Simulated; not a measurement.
# Timings for GeHIClF: B97 and revPBE0

GeHIClF has 5 atoms, and is taken here with a charge of −1 and with spin multiplicity 2. A run at the revPBE0/def2-TZVPD level (208 basis functions) took 19 s, on 4 threads of an Arm Neoverse N1. Every run below took under a minute.

Neighbour distances: Ge–I 2.48 Å, Ge–Cl 2.13 Å, Ge–F 1.72 Å, Ge–H 1.53 Å. Single point with forces, run with an electronic-structure code. Settings: def2-TZVPD (208 functions); unrestricted; core potential. revPBE0 took 19 s on 4 threads of an Arm Neoverse N1. Result: energy −2935.33169 hartree.

Another geometry was used too. Neighbour distances: Ge–I 2.28 Å, Ge–Cl 1.96 Å, Ge–F 1.59 Å, Ge–H 1.41 Å. The geometry need not be a minimum. Single point with forces, computed with an electronic-structure code. Settings: def2-SVPD (131 functions); unrestricted; core potential. B97 took 31 s on 4 threads of an Arm Neoverse N1. Result: energy −2934.74514 hartree.

The revPBE0/def2-TZVPD run was launched with `dft run in.yaml --threads 4 --pin off --events-out ev --progress --plain --max-ram 10444MiB`.

Each time is the wall time of a single run on a shared host, where other jobs can slow it. The program was a development build of December 2026, and later builds may differ in speed. Unless noted, its times include a search for a lower state from other starts. Results belong to these settings; their convergence is not shown here.
